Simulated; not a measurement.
How long does CCSD(T) take for BSiNH?

BSiNH has 4 atoms, and is taken here with a charge of +1 and with spin multiplicity 1. A run at the CCSD(T)/def2-QZVPP level (214 basis functions) needed 54 s, on 1 thread of an Arm Neoverse V2. Every run below took under a minute.

Neighbour distances: Si–N 1.55 Å, B–Si 2.11 Å, N–H 1.00 Å. Single points, computed with an electronic-structure code.

Method         Basis                       Energy (hartree)  Correlation energy (hartree)  Wall time  Hardware                                       Notes
LDA            cc-pVDZ (51 functions)      −367.31451        –                             0.45 s     1 thread, Intel Xeon 6975P-C (Granite Rapids)  unrestricted
PBE            cc-pVDZ (51 functions)      −368.96198        –                             1.8 s      1 thread, Intel Xeon 6975P-C (Granite Rapids)  unrestricted
B97M-V         cc-pVDZ (51 functions)      −369.14053        –                             8.0 s      1 thread, Intel Xeon 6975P-C (Granite Rapids)  unrestricted
r²SCAN         cc-pVDZ (51 functions)      −369.13053        –                             9.5 s      1 thread, Intel Xeon 6975P-C (Granite Rapids)  unrestricted
HF             cc-pVDZ (51 functions)      −368.20225        –                             2.2 s      1 thread, Intel Xeon 6975P-C (Granite Rapids)  unrestricted
B3LYP          cc-pVDZ (51 functions)      −369.22716        –                             1.8 s      1 thread, Intel Xeon 6975P-C (Granite Rapids)  unrestricted
PBE0           cc-pVDZ (51 functions)      −368.97819        –                             5.5 s      1 thread, Intel Xeon 6975P-C (Granite Rapids)  unrestricted
ωB97M-V        cc-pVDZ (51 functions)      −369.16338        –                             3.7 s      1 thread, Intel Xeon 6975P-C (Granite Rapids)  unrestricted
B2PLYP         cc-pVDZ (51 functions)      −368.99986        –                             5.5 s      1 thread, Intel Xeon 6975P-C (Granite Rapids)  7 frozen orbitals; unrestricted
MP2            cc-pVDZ (51 functions)      −368.49087        −0.31810                      0.54 s     1 thread, Intel Xeon 6975P-C (Granite Rapids)  7 frozen orbitals
RPA@PBE        cc-pVDZ (51 functions)      −368.68499        −0.54838                      2.3 s      1 thread, Intel Xeon 6975P-C (Granite Rapids)  7 frozen orbitals; unrestricted
MRCISD+Q(8,8)  cc-pVDZ (51 functions)      −368.54165        –                             18 s       1 thread, Intel Xeon 6975P-C (Granite Rapids)  frozen core
CCSD(T)        cc-pVDZ (51 functions)      −368.54158        −0.36880                      1.2 s      1 thread, Intel Xeon 6975P-C (Granite Rapids)  7 frozen orbitals
CCSD(T)        def2-QZVPP (214 functions)  −368.66771        −0.44771                      54 s       1 thread, Arm Neoverse V2                      7 frozen orbitals
CCSDT(Q)       cc-pVDZ (51 functions)      −368.54648        −0.37370                      10 s       1 thread, Intel Xeon 6975P-C (Granite Rapids)  7 frozen orbitals

On like hardware and at like settings, CCSD(T)/cc-pVDZ took about 0.07 times as long as MRCISD+Q(8,8)/cc-pVDZ, and CCSDT(Q)/cc-pVDZ about 0.57 times. A ratio under one can come from fewer iterations or a quieter host. No ratio to MRCISD+Q(8,8)/cc-pVDZ is drawn for CCSD(T)/def2-QZVPP, since the runs differ in hardware and settings. ⟨S²⟩ of the unrestricted determinant reaches 1.19, against 0.00 for a pure spin state. CCSDT(Q)/cc-pVDZ lies 4.90 millihartree below CCSD(T)/cc-pVDZ.

The CCSD(T)/def2-QZVPP run was launched with:
    dft run in.yaml --threads 1 --pin off --events-out ev --progress --plain --max-ram 2393MiB

Times are wall-clock times, each measured once on a shared host, where other jobs can slow it. The program was a development build of December 2026, and later builds may differ in speed. Unless noted, its times include a search for a lower state from other starts. Results belong to these settings; their convergence is not shown here.
